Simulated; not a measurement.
# C10H28Si11 at 4 levels of theory: results, times and hardware

C10H28Si11 has 49 atoms, and is taken here with a charge of +1 and with spin multiplicity 2. A run at the PBE0-D4/def2-TZVP level (885 basis functions) finished in 28 s, on one NVIDIA H100 GPU and 2 threads of an AMD EPYC 7R13 (Zen 3). Every run below took under a minute.

Neighbour distances: Si–C 1.89 to 1.92 Å, Si–H 1.51 Å, C–H 1.11 Å. Single points, run with an electronic-structure code. Settings: unrestricted; no search from other starts. Each run used one NVIDIA H100 GPU and 2 threads of an AMD EPYC 7R13 (Zen 3).

| Method | Basis | Energy (hartree) | Wall time | Notes |
| --- | --- | --- | --- | --- |
| PBE-D4 | def2-TZVP (885 functions) | −3580.48353 | 28 s | density fitting; started from an earlier run |
| HF | def2-TZVP (885 functions) | −3573.42427 | 28 s | density fitting; started from an earlier run |
| PBE0-D4 | def2-TZVP (885 functions) | −3580.85934 | 28 s | density fitting |
| PBE0-DH | STO-3G (177 functions) | −3538.94118 | 13 s | 65 frozen orbitals |

No ratio to PBE-D4/def2-TZVP is drawn for PBE0-D4/def2-TZVP or PBE0-DH/STO-3G, since the runs differ in settings.

The PBE0-D4/def2-TZVP run was launched with `dft run in.yaml --threads 2 --pin off --events-out ev --progress --plain --max-ram 32768MiB --backend cuda --devices 0, --max-vram 18GiB`.

Times are wall-clock times, each measured once on a shared host, where other jobs can slow it. Other jobs may have used the GPU too. The program was a development build of December 2026, and later builds may differ in speed. Results belong to these settings; their convergence is not shown here.
